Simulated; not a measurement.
# The cost of calculations on Li7O2Br3

The system is a crystal of composition Li7O2Br3. A run at the PBE0 level (12 atoms, 4×4×4 k mesh) took 1.9 min, on 4 threads of an Intel Xeon Platinum 8488C (Sapphire Rapids). Every run below took under five minutes.

Starting cell: 12 atoms, space group I4/mmm, edges of 11.175 Å, angles of 159.2°, 159.2° and 29.6°, 14.66 Å³ per atom. Relaxations of cell and atoms, run with an electronic-structure code. Settings: a 6×6×6 k mesh; no spin polarisation.

| Method | Basis | Relaxed volume (Å³/atom) | Gap (eV) | Wall time | Hardware |
| --- | --- | --- | --- | --- | --- |
| PBE | PAW, 420 eV | 14.27 | 4.34 | 2.4 min | 1 thread, Intel Xeon at 2.5 GHz (Skylake/Cascade Lake) |
| r²SCAN | PAW (an earlier set), 500 eV | 13.92 | 5.28 | 63 s | 4 threads, Intel Xeon Platinum 8488C (Sapphire Rapids) |

No cost ratio is given, since the runs differ in hardware and settings.

Another cell: 12 atoms, space group I4/mmm, edges of 11.159 Å, angles of 159.7°, 159.7° and 28.9°, 13.92 Å³ per atom. Single point with forces, stress, DOS, Bader charges, populations and fields on a grid, computed with an electronic-structure code. Settings: plane waves to 420 eV with PAW (an earlier set); a 4×4×4 k mesh; no spin polarisation. PBE0 took 1.9 min on 4 threads of an Intel Xeon Platinum 8488C (Sapphire Rapids). Result: gap 6.64 eV, pressure −0.2 GPa, largest force 0.060 eV/Å.

The PBE0 run was launched with `dft run input.yaml --threads 4 --pin off --max-ram 10240MiB --backend cpu --events-out ev --progress --plain --runs-dir out`.

Times are wall-clock times, each measured once on a host shared with other jobs, which makes it rough. The program was a development build of December 2026, and later builds may differ in speed. Gaps are read on the k mesh, which can miss the band edges. The results hold for the settings shown, and need not be converged.
